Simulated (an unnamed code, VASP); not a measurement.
# What PBE and r²SCAN cost for SrYSi4N7

The system is a periodic cell of composition SrYSi4N7. A relaxation of cell and atoms at the r²SCAN level (26 atoms, 6×6×4 k mesh) took 89 s in the unnamed code, on 8 threads of an Intel Xeon Platinum 8488C (Sapphire Rapids).

Starting cell: 26 atoms, space group P6_3mc, edges of 6.055, 6.055 and 9.880 Å, angles of 90°, 90° and 120°, 12.06 Å³ per atom. Relaxations of cell and atoms, computed with the unnamed code. Settings: a 6×6×4 k mesh; no spin polarisation. Each run used 8 threads of an Intel Xeon Platinum 8488C (Sapphire Rapids).
- PBE-D3(BJ) (plane waves to 420 eV with PAW): 54 s; relaxed volume 11.81 Å³/atom, gap 2.92 eV
- PBEsol (plane waves to 420 eV with PAW): 66 s; relaxed volume 11.78 Å³/atom, gap 2.87 eV
- r²SCAN (plane waves to 500 eV with PAW; also fields on a grid): 89 s; relaxed volume 11.83 Å³/atom, gap 3.44 eV

No ratio to PBE-D3(BJ) is drawn for r²SCAN, since the runs differ in settings.

Another cell: 26 atoms, space group P6_3mc, edges of 5.997, 5.997 and 9.659 Å, angles of 90°, 90° and 120°, 11.57 Å³ per atom. Single points with forces and stress, run with VASP 6.6.1. Settings: a 5×5×3 k mesh; no spin polarisation.
- PBE (plane waves to 600 eV with PAW (N, Si, Sr_sv, Y_sv)): gap 2.99 eV, pressure 7.6 GPa, largest force 0.013 eV/Å
- r²SCAN (plane waves to 580 eV with PAW (N, Si, Sr_sv, Y_sv); also field gradients): gap 3.53 eV, pressure 3.9 GPa, largest force 0.350 eV/Å

The r²SCAN (unnamed code) run was launched with `dft run input.yaml --threads 8 --pin off --max-ram 22528MiB --backend cpu --events-out ev --progress --plain --runs-dir out`.

Each time is the wall time of a single run on a shared host, where other jobs can slow it. The unnamed code was a development build of December 2026, and later builds may differ in speed. Gaps are read on the k mesh, which can miss the band edges. The results hold for the settings shown, and need not be converged.
